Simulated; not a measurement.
# SiP: results and run times by method

SiP has 2 atoms, and is taken here with a charge of +1 and with spin multiplicity 5, which need not be its ground state. A run at the CCSD(T)/def2-QZVPP level (140 basis functions) finished in 10 s, on one NVIDIA H100 GPU and 2 threads of an AMD EPYC 7R13 (Zen 3).

Neighbour distances: Si–P 2.34 Å. Single points, run with an electronic-structure code.

| Method | Basis | Energy (hartree) | Correlation energy (hartree) | Wall time | Hardware | Notes |
| --- | --- | --- | --- | --- | --- | --- |
| PBE | cc-pVDZ (36 functions) | −630.06771 | – | 0.80 s | 1 thread, AMD EPYC 7R13 (Zen 3) | unrestricted |
| r²SCAN | cc-pVDZ (36 functions) | −630.31495 | – | 1.9 s | 1 thread, AMD EPYC 7R13 (Zen 3) | unrestricted |
| HF | cc-pVDZ (36 functions) | −629.28900 | – | 0.34 s | 1 thread, AMD EPYC 7R13 (Zen 3) | unrestricted |
| B3LYP | cc-pVDZ (36 functions) | −630.40543 | – | 1.0 s | 1 thread, AMD EPYC 7R13 (Zen 3) | unrestricted |
| PBE0 | cc-pVDZ (36 functions) | −630.12200 | – | 0.79 s | 1 thread, AMD EPYC 7R13 (Zen 3) | unrestricted |
| ωB97M-V | cc-pVDZ (36 functions) | −630.33398 | – | 2.9 s | 1 thread, AMD EPYC 7R13 (Zen 3) | unrestricted |
| B2PLYP | cc-pVDZ (36 functions) | −630.12310 | – | 1.0 s | 1 thread, AMD EPYC 7R13 (Zen 3) | 10 frozen orbitals; unrestricted |
| RPA@PBE | cc-pVDZ (36 functions) | −629.51910 | −0.24673 | 1.1 s | 1 thread, AMD EPYC 7R13 (Zen 3) | 10 frozen orbitals; unrestricted |
| FIC-NEVPT4(SD)(8,8) | def2-SVP (36 functions) | −629.22907 | – | 4.2 s | 1 thread, Intel Xeon Platinum 8259CL (Cascade Lake) | frozen core; restricted open-shell |
| CCSD(T) | cc-pVDZ (36 functions) | −629.43971 | −0.15071 | 1.1 s | 1 thread, AMD EPYC 7R13 (Zen 3) | 10 frozen orbitals; unrestricted |
| CCSD(T) | def2-QZVPP (140 functions) | −629.50640 | −0.19194 | 10 s | 1 × NVIDIA H100 + 2 threads, AMD EPYC 7R13 (Zen 3) | 10 frozen orbitals; unrestricted |
| CCSDT | 6-31G (26 functions) | −629.28683 | −0.05895 | 7.5 s | 1 thread, Intel Xeon Platinum 8259CL (Cascade Lake) | 10 frozen orbitals; unrestricted; also forces |
| CCSDT(Q) | cc-pVDZ (36 functions) | −629.44128 | −0.15228 | 4.3 s | 1 thread, AMD EPYC 7R13 (Zen 3) | 10 frozen orbitals; unrestricted |
| CCSDTQ | 6-31G (26 functions) | −629.28689 | −0.05900 | 18 s | 1 thread, Intel Xeon Platinum 8259CL (Cascade Lake) | 10 frozen orbitals; unrestricted |
| full CI | 6-31G (26 functions) | −629.28689 | – | 5.5 s | 1 thread, Intel Xeon Platinum 8259CL (Cascade Lake) | 10 frozen orbitals; restricted open-shell |

No ratio to PBE/cc-pVDZ is drawn for the higher levels, because of different hardware or settings or searches for a lower state. CCSDT(Q)/cc-pVDZ lies 1.57 millihartree below CCSD(T)/cc-pVDZ.

Another geometry was used too. Neighbour distances: Si–P 2.22 Å. Single points, computed with an electronic-structure code. Settings: unrestricted. Each one ran with 1 thread of an Arm Neoverse V2.

| Method | Basis | Energy (hartree) | Correlation energy (hartree) | Wall time | Notes |
| --- | --- | --- | --- | --- | --- |
| PBE | cc-pVTZ (68 functions) | −630.08091 | – | 1.3 s |  |
| MP2 | def2-SVP (36 functions) | −629.18356 | −0.11326 | 0.30 s | 10 frozen orbitals |

No cost ratio is given, since the runs differ in settings.

The CCSD(T)/def2-QZVPP run was launched with `dft run in.yaml --threads 2 --pin off --events-out ev --progress --plain --max-ram 24576MiB --backend cuda --devices 0, --max-vram 18GiB`.

Each time is the wall time of a single run on a host shared with other jobs, which makes it rough. Other jobs may have used the GPU too. The program was a development build of December 2026, and later builds may differ in speed. Unless noted, its times include a search for a lower state from other starts. The results hold for the settings shown, and need not be converged.
